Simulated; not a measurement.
# Timings for CH7BSiZn: PBE, CCSD(T) and more

CH7BSiZn (SMILES B[CH]([SiH3])[ZnH]) has 11 atoms, and is taken here as neutral and with spin multiplicity 1. A run at the CCSD(T)/def2-TZVPP level (266 basis functions) finished in 2.5 min, on 4 threads of an Arm Neoverse V2.

Neighbour distances include: Zn–C 1.98 Å, Si–C 1.87 Å, B–C 1.51 Å, Zn–H 1.54 Å. Single points, run with an electronic-structure code. Each one ran with 4 threads of an Arm Neoverse V2.

| Method | Basis | Energy (hartree) | Correlation energy (hartree) | HOMO–LUMO gap (eV) | Dipole (D) | Wall time | Notes |
| --- | --- | --- | --- | --- | --- | --- | --- |
| PBE-D4 | def2-TZVPP (266 functions) | −2135.53608 | – | 4.37 | 1.29 | 2.7 s | also forces |
| r²SCAN-D4 | def2-TZVPP (266 functions) | −2135.97537 | – | 4.88 | 1.28 | 5.5 s | also forces |
| B3LYP-D4 | def2-TZVPP (266 functions) | −2136.16015 | – | 5.90 | 1.24 | 5.5 s | also forces |
| PBE0-D4 | def2-TZVPP (266 functions) | −2135.60260 | – | 6.31 | – | 3.4 s |  |
| ωB97X-V | def2-TZVPP (266 functions) | −2135.83016 | – | 10.50 | – | 8.5 s |  |
| B2PLYP | def2-TZVPP (266 functions) | −2135.58728 | – | – | – | 5.5 s | 16 frozen orbitals |
| MP2 | def2-QZVPP (494 functions) | −2134.41009 | −0.98802 | – | – | 21 s | 16 frozen orbitals |
| CCSD(T) | def2-TZVPP (266 functions) | −2134.32706 | −0.95846 | – | – | 2.5 min | 16 frozen orbitals |

On like hardware and at like settings, r²SCAN-D4/def2-TZVPP took about 2.1 times as long as PBE-D4/def2-TZVPP, and B3LYP-D4/def2-TZVPP about 2.1 times. No ratio to PBE-D4/def2-TZVPP is drawn for the other higher levels, since the runs differ in settings.

The CCSD(T)/def2-TZVPP run was launched with `dft run in.yaml --threads 4 --pin off --events-out ev --progress --plain --max-ram 10444MiB`.

Each time is the wall time of a single run on a host shared with other jobs, which makes it rough. The times of the program are those of a development build of December 2026. Unless noted, its times include a search for a lower state from other starts. Results belong to these settings; their convergence is not shown here.
